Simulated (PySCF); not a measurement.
# Timings for C9H10O2: B97-2 and PBE0

C9H10O2 (SMILES COC(=O)c1cccc(C)c1) has 21 atoms, and is taken here as neutral and with spin multiplicity 1. An NMR calculation at the PBE0/pcSseg-1 level (237 basis functions) finished in 2.1 min in PySCF, on 1 thread of an Intel Xeon at 2.5 GHz.

Neighbour distances: C–O 1.21 to 1.41 Å, C–C 1.39 to 1.50 Å, C–H 1.09 to 1.10 Å. NMR calculations, run with PySCF 2.14.0 (with in-house routines). Settings: density fitting.

| Method | Basis | Mean C shielding (ppm) | Mean H shielding (ppm) | HOMO–LUMO gap (eV) | Wall time | Hardware | Notes |
| --- | --- | --- | --- | --- | --- | --- | --- |
| B97-2 | pcSseg-2 (536 functions) | 63.6 | 26.34 | 5.61 | 1.8 min | 2 threads, Intel Xeon Platinum 8488C (Sapphire Rapids) |  |
| PBE0 | pcSseg-1 (237 functions) | 65.6 | 26.09 | 5.87 | 2.1 min | 1 thread, Intel Xeon at 2.5 GHz | continuum solvent, methanol |

No cost ratio is given, since the runs differ in hardware and settings.

Each time is the wall time of a single run on a host shared with other jobs, which makes it rough. The results hold for the settings shown, and need not be converged.
